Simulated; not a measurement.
# The cost of calculations on CH5Cl2FGeSi

CH5Cl2FGeSi (SMILES C[Si](F)(Cl)[GeH2][Cl]) has 11 atoms, and is taken here as neutral and with spin multiplicity 3, which need not be its ground state. A run at the PBE0/def2-SVPD level (199 basis functions) finished in 18 s, on 2 threads of an AMD EPYC 9R45 (Zen 5).

Neighbour distances include: Ge–Cl 2.18 Å, Ge–Si 2.37 Å, Si–Cl 2.07 Å, Si–F 1.63 Å. Single point, run with an electronic-structure code. Settings: def2-SVPD (199 functions); unrestricted. PBE0 took 18 s on 2 threads of an AMD EPYC 9R45 (Zen 5). Result: energy −3426.28465 hartree.

Another geometry was used too. Neighbour distances include: Ge–Cl 2.10 Å, Ge–Si 2.35 Å, Si–Cl 2.00 Å, Si–F 1.62 Å. Single point, computed with an electronic-structure code. Settings: def2-SVP (139 functions); unrestricted; no search from other starts. r²SCAN-D4 took 4.2 s on 2 threads of an AMD EPYC 9R45 (Zen 5). Result: energy −3426.92670 hartree.

The PBE0/def2-SVPD run was launched with `dft run input.yaml --threads 2 --pin off --max-ram 4350MiB --events-out events.jsonl --progress --plain --runs-dir runs`.

Each time is the wall time of a single run on a shared host, where other jobs can slow it. The times of the program are those of a development build of December 2026. Unless noted, its times include a search for a lower state from other starts. The results hold for the settings shown, and need not be converged.
